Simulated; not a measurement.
# CH7AlN2 at 11 levels of theory: results, times and hardware

CH7AlN2 (SMILES C[NH][AlH][NH2]) has 11 atoms, and is taken here as neutral and with spin multiplicity 1. A run at the CCSD(T)/def2-TZVPP level (233 basis functions) finished in 6.9 min, on 2 threads of an Arm Neoverse V1.

Neighbour distances include: Al–N 1.77 Å, C–N 1.45 Å, Al–H 1.58 Å, N–H 1.01 Å. Single points, computed with an electronic-structure code. Each run used 2 threads of an Arm Neoverse V1.

| Method | Basis | Energy (hartree) | Correlation energy (hartree) | HOMO–LUMO gap (eV) | Dipole (D) | Wall time | Notes |
| --- | --- | --- | --- | --- | --- | --- | --- |
| LDA | def2-TZVPP (233 functions) | −392.02585 | – | 4.76 | – | 2.2 s |  |
| BLYP-D4 | def2-TZVPP (233 functions) | −394.33970 | – | 4.75 | – | 3.1 s |  |
| B97M-V | def2-TZVPP (233 functions) | −394.31077 | – | 5.32 | – | 12 s |  |
| r²SCAN-D4 | def2-TZVPP (233 functions) | −394.27064 | – | 5.46 | 1.09 | 6.5 s | also forces |
| CAM-B3LYP-D4 | def2-TZVPP (233 functions) | −394.32698 | – | 9.19 | – | 4.5 s |  |
| HSE06-D4 | def2-TZVPP (233 functions) | −394.07884 | – | 6.13 | – | 4.2 s |  |
| PBE0-D4 | def2-TZVPP (233 functions) | −394.09388 | – | 6.90 | – | 3.9 s |  |
| PBE-QIDH | def2-TZVPP (233 functions) | −393.98264 | – | – | – | 7.5 s | 8 frozen orbitals |
| MP2 | def2-QZVPP (451 functions) | −393.64797 | −0.73632 | – | – | 29 s | 8 frozen orbitals |
| RPA@PBE | def2-TZVPP (233 functions) | −393.99785 | −1.14463 | – | – | 8.5 s | 8 frozen orbitals |
| CCSD(T) | def2-TZVPP (233 functions) | −393.64767 | −0.75145 | – | – | 6.9 min | 8 frozen orbitals |

With matching settings and hardware, PBE-QIDH/def2-TZVPP took about 3.3 times as long as LDA/def2-TZVPP, RPA@PBE/def2-TZVPP about 3.8 times and CCSD(T)/def2-TZVPP about 180 times. No ratio to LDA/def2-TZVPP is drawn for r²SCAN-D4/def2-TZVPP or MP2/def2-QZVPP, since the runs differ in settings.

The CCSD(T)/def2-TZVPP run was launched with `dft run in.yaml --threads 2 --pin off --events-out ev --progress --plain --max-ram 4352MiB`.

Each time is the wall time of a single run on a shared host, where other jobs can slow it. The program was a development build of December 2026, and later builds may differ in speed. Unless noted, its times include a search for a lower state from other starts. Results belong to these settings; their convergence is not shown here.
